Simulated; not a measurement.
# Timings for AlPH6: PBE and r²SCAN

AlPH6 has 8 atoms, and is taken here as neutral and with spin multiplicity 1. A geometry optimisation at the r²SCAN/def2-SVPD level (96 basis functions) needed 15 s, on 4 threads of an Arm Neoverse V2. Every run below took under a minute.

Neighbour distances at the start: Al–P 2.30 Å, P–H 1.43 Å, Al–H 1.59 Å, H–H 0.72 Å. No bond of normal length joins AlPH4 and H2, which come within 2.47 Å. Geometry optimisation, computed with an electronic-structure code. Settings: def2-SVPD (96 functions). r²SCAN took 15 s on 4 threads of an Arm Neoverse V2. Result: energy −587.10547 hartree, dipole 0.81 D.

Neighbour distances at the start: Al–P 2.30 Å, P–H 1.44 Å, Al–H 1.60 to 1.61 Å, H–H 0.72 Å. No bond of normal length joins AlPH4 and H2, which come within 2.44 Å. Geometry optimisation, computed with an electronic-structure code. Settings: 6-31G* (50 functions). PBE-D4 took 13 s on 1 thread of an Arm Neoverse V1. Result: energy −586.99319 hartree, dipole 0.56 D.

The r²SCAN/def2-SVPD run was launched with `dft run input.yaml --threads 4 --pin off --max-ram 5120MiB --backend cpu --events-out ev --progress --plain --runs-dir out`.

Each time is the wall time of a single run on a shared host, where other jobs can slow it. The program was a development build of December 2026, and later builds may differ in speed. Unless noted, its times include a search for a lower state from other starts. The results hold for the settings shown, and need not be converged.
